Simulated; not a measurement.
# C4H5F3: results and run times by method

C4H5F3 (SMILES FC1CC(F)C1F) has 12 atoms, and is taken here as neutral and with spin multiplicity 1. A run at the CCSD(T)/def2-TZVPP level (287 basis functions) needed 12 min, on 4 threads of an Arm Neoverse V1.

Neighbour distances: C–F 1.36 to 1.38 Å, C–C 1.53 to 1.54 Å, C–H 1.09 Å. Single points, computed with an electronic-structure code. Each run used 4 threads of an Arm Neoverse V1.

| Method | Basis | Energy (hartree) | Correlation energy (hartree) | HOMO–LUMO gap (eV) | Dipole (D) | Wall time | Notes |
| --- | --- | --- | --- | --- | --- | --- | --- |
| LDA | def2-TZVPP (287 functions) | −451.78174 | – | 6.64 | – | 4.0 s |  |
| BLYP-D4 | def2-TZVPP (287 functions) | −455.03090 | – | 6.83 | – | 3.5 s |  |
| B97M-V | def2-TZVPP (287 functions) | −455.00885 | – | 7.59 | – | 15 s |  |
| r²SCAN-D4 | def2-TZVPP (287 functions) | −454.89858 | – | 7.51 | 1.28 | 9.0 s | also forces |
| HSE06-D4 | def2-TZVPP (287 functions) | −454.62964 | – | 8.65 | – | 6.5 s |  |
| LC-ωPBE | def2-TZVPP (287 functions) | −454.85709 | – | 14.53 | – | 3.9 s |  |
| PBE0-D4 | def2-TZVPP (287 functions) | −454.65109 | – | 9.44 | – | 6.0 s |  |
| B2PLYP | def2-TZVPP (287 functions) | −454.81083 | – | – | – | 9.5 s | 7 frozen orbitals |
| MP2 | def2-QZVPP (549 functions) | −454.37643 | −1.51222 | – | – | 63 s | 7 frozen orbitals |
| RPA@PBE | def2-TZVPP (287 functions) | −454.93455 | −2.16910 | – | – | 11 s | 7 frozen orbitals |
| CCSD(T) | def2-TZVPP (287 functions) | −454.32418 | −1.47938 | – | – | 12 min | 7 frozen orbitals |

On like hardware and at like settings, B2PLYP/def2-TZVPP took about 2.4 times as long as LDA/def2-TZVPP, RPA@PBE/def2-TZVPP about 2.8 times and CCSD(T)/def2-TZVPP about 190 times. No ratio to LDA/def2-TZVPP is drawn for r²SCAN-D4/def2-TZVPP or MP2/def2-QZVPP, since the runs differ in settings.

The CCSD(T)/def2-TZVPP run was launched with `dft run in.yaml --threads 4 --pin off --events-out ev --progress --plain --max-ram 11315MiB`.

Times are wall-clock times, each measured once on a shared host, where other jobs can slow it. The program was a development build of December 2026, and later builds may differ in speed. Unless noted, its times include a search for a lower state from other starts. The results hold for the settings shown, and need not be converged.
